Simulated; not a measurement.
# How long does CCSD(T) take for CHBOSe?

CHBOSe has 5 atoms, and is taken here as neutral and with spin multiplicity 1. A run at the CCSD(T)/def2-TZVPP level (155 basis functions) took 27 s, on 2 threads of an AMD EPYC 7R43 (Zen 3). Every run below took under a minute.

Neighbour distances include: C–Se 1.82 Å, C–O 1.28 Å, B–O 1.51 Å, B–C 1.62 Å. Single points, computed with an electronic-structure code. Settings: def2-TZVPP (155 functions). Each one ran with 2 threads of an AMD EPYC 7R43 (Zen 3).
- PBE-D4: 1.6 s; energy −2539.72756 hartree
- r²SCAN-D4: 3.1 s; energy −2540.15681 hartree
- B3LYP-D4: 1.8 s; energy −2540.28731 hartree
- PBE0-D4: 1.8 s; energy −2539.79899 hartree, HOMO–LUMO gap 3.24 eV
- ωB97M-V: 4.9 s; energy −2540.07083 hartree
- CCSD(T) (12 frozen orbitals): 27 s; energy −2538.53115 hartree, correlation energy −0.78170 hartree

On like hardware and at like settings, r²SCAN-D4 took about 2.0 times as long as PBE-D4, ωB97M-V about 3.2 times and CCSD(T) about 17 times.

The CCSD(T) run was launched with `dft run in.yaml --threads 2 --pin off --events-out ev --progress --plain --max-ram 4352MiB`.

Times are wall-clock times, each measured once on a host shared with other jobs, which makes it rough. The program was a development build of December 2026, and later builds may differ in speed. Unless noted, its times include a search for a lower state from other starts. Results belong to these settings; their convergence is not shown here.
